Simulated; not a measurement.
# How long does HSE06 take for FeZn15Si16P32?

The system is a supercell of composition FeZn15Si16P32 with a charge of +1 per cell. A run at the HSE06 level (64 atoms, 1×1×1 shifted k mesh) took 88 s, on one NVIDIA GB300 GPU and 8 threads of an Arm Neoverse V2.

Cell: 64 atoms, edges of 10.705, 10.705 and 10.445 Å, angles of 90°, 18.70 Å³ per atom. Single point with forces, populations and analysis of states, run with an electronic-structure code. Settings: plane waves to 420 eV with PAW; a 1×1×1 shifted k mesh; spin-polarised; symmetry off. HSE06 took 88 s on one NVIDIA GB300 GPU and 8 threads of an Arm Neoverse V2. Result: largest force 1.243 eV/Å.

At one k point in this cell, the results of HSE06 may be off. The forces show that the atoms are well away from equilibrium.

Starting cell: 64 atoms, edges of 10.705, 10.705 and 10.445 Å, angles of 90°, 18.70 Å³ per atom. Its atoms' positions may differ from those above. Relaxation of the atoms, run with an electronic-structure code. Further output: populations. Settings: plane waves to 420 eV with PAW; a 1×1×1 shifted k mesh; spin-polarised; symmetry off. PBEsol took 21 s on one NVIDIA GB300 GPU and 8 threads of an Arm Neoverse V2. Result: gap 0.08 eV, net moment 3.00 μB.

The HSE06 run was launched with `dft run in.yaml --threads 8 --pin off --max-ram 118750MiB --runs-dir r --events-out ev --progress --plain --backend cuda --devices 0,`.

Times are wall-clock times, each measured once on a shared host, where other jobs can slow it. Other jobs may have used the GPU too. The program was a development build of December 2026, and later builds may differ in speed. With spin, its times can include a search for a lower state. Gaps lie between the cell's highest filled and lowest empty level on the k mesh. Results belong to these settings; their convergence is not shown here.
